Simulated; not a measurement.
# ScB3N4: results and run times by method

The system is a crystal of composition ScB3N4. A run at the HSE06 level (8 atoms, 6×6×4 k mesh) took 2.1 min, on 4 threads of an Arm Neoverse V1. Every run below took under five minutes.

Cell: 8 atoms, space group Cm, edges of 4.976, 4.976 and 5.015 Å, angles of 100.5°, 100.5° and 31°, 7.86 Å³ per atom. Single points with forces, stress and bands on a path, computed with an electronic-structure code. Settings: no spin polarisation. Hardware for each run: 4 threads of an Arm Neoverse V1.

| Method | Basis | k mesh | Gap (eV) | Pressure (GPa) | Largest force (eV/Å) | Wall time | Notes |
| --- | --- | --- | --- | --- | --- | --- | --- |
| PBE | PAW, 420 eV | 10×10×6 | 0.88 | 3.5 | 0.130 | 12 s |  |
| r²SCAN | PAW, 500 eV | 10×10×6 | 1.19 | 0.0 | 0.002 | 21 s |  |
| HSE06 | PAW, 420 eV | 6×6×4 | 2.15 | −2.5 | 0.196 | 2.1 min |  |
| PBE0 | PAW, 420 eV | 6×6×4 | 2.91 | −2.5 | 0.196 | 2.0 min | also fields on a grid |

No ratio to PBE is drawn for r²SCAN, HSE06 or PBE0, since the runs differ in settings.

Starting cell: 8 atoms, space group Cm, edges of 4.996, 4.996 and 5.044 Å, angles of 100.5°, 100.5° and 31°, 7.97 Å³ per atom. Relaxation of cell and atoms, run with an electronic-structure code. Settings: plane waves to 500 eV with PAW; an 8×8×6 k mesh; no spin polarisation. r²SCAN took 90 s on 4 threads of an Arm Neoverse V1. Result: relaxed volume 7.86 Å³/atom, gap 1.19 eV.

The HSE06 run was launched with `dft run input.yaml --threads 4 --pin off --max-ram 6451MiB --backend cpu --events-out ev --progress --plain --runs-dir out`.

Each time is the wall time of a single run on a shared host, where other jobs can slow it. The times of the program are those of a development build of December 2026. Gaps are read on the k mesh, which can miss the band edges. The results hold for the settings shown, and need not be converged.
